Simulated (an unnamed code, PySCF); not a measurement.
# C5H8OSi: results and run times by method

C5H8OSi (SMILES COC1=CC=C[SiH2]1) has 15 atoms, and is taken here as neutral and with spin multiplicity 1. A run at the CCSD(T)/def2-SVP level (142 basis functions) took 49 s in the unnamed code, on 2 threads of an Arm Neoverse V2.

Neighbour distances include: Si–C 1.88 to 1.91 Å, C–O 1.35 to 1.41 Å, C–C 1.34 to 1.45 Å, Si–H 1.46 Å. NMR calculations, run with PySCF 2.14.0 (with in-house routines). Settings: density fitting. Hardware for each run: 1 thread of an Arm Neoverse V1.
- BLYP (pcseg-1, 142 functions): mean C shielding 67.6 ppm, mean H shielding 27.14 ppm, HOMO–LUMO gap 2.95 eV
- LC-ωPBE (def2-SVPD, 211 functions): mean C shielding 77.7 ppm, mean H shielding 27.04 ppm, HOMO–LUMO gap 9.55 eV
- X3LYP (pcSseg-1, 166 functions): mean C shielding 55.7 ppm, mean H shielding 27.06 ppm, HOMO–LUMO gap 4.58 eV

No ratio to BLYP/pcseg-1 is drawn for LC-ωPBE/def2-SVPD or X3LYP/pcSseg-1, since the runs differ in settings.

Another geometry was used too. Neighbour distances include: Si–C 1.87 to 1.91 Å, C–O 1.35 to 1.42 Å, C–C 1.36 to 1.48 Å, Si–H 1.49 Å. Single points, run with the unnamed code. Each run used 2 threads of an Arm Neoverse V2.
- MP2 (def2-TZVPP, 340 functions; 11 frozen orbitals): 17 s; energy −559.00841 hartree, correlation energy −1.15778 hartree
- CCSD(T) (def2-SVP, 142 functions; 11 frozen orbitals): 49 s; energy −558.48427 hartree, correlation energy −1.04035 hartree

No ratio is drawn from the two times, since the runs differ in settings.

Neighbour distances include: Si–C 1.88 to 1.91 Å, C–O 1.35 to 1.41 Å, C–C 1.34 to 1.45 Å, Si–H 1.46 Å. Single point, computed with the unnamed code. Settings: def2-SVP (142 functions); no search from other starts. r²SCAN-D4 took 3.0 s on 2 threads of an Arm Neoverse V2. Result: energy −559.53243 hartree, HOMO–LUMO gap 3.23 eV.

The CCSD(T)/def2-SVP run was launched with `dft run input.yaml --threads 2 --pin off --max-ram 5220MiB --events-out events.jsonl --progress --plain --runs-dir runs`.

Each time is the wall time of a single run on a host shared with other jobs, which makes it rough. The unnamed code was a development build of December 2026, and later builds may differ in speed. Unless noted, its times include a search for a lower state from other starts. Results belong to these settings; their convergence is not shown here.
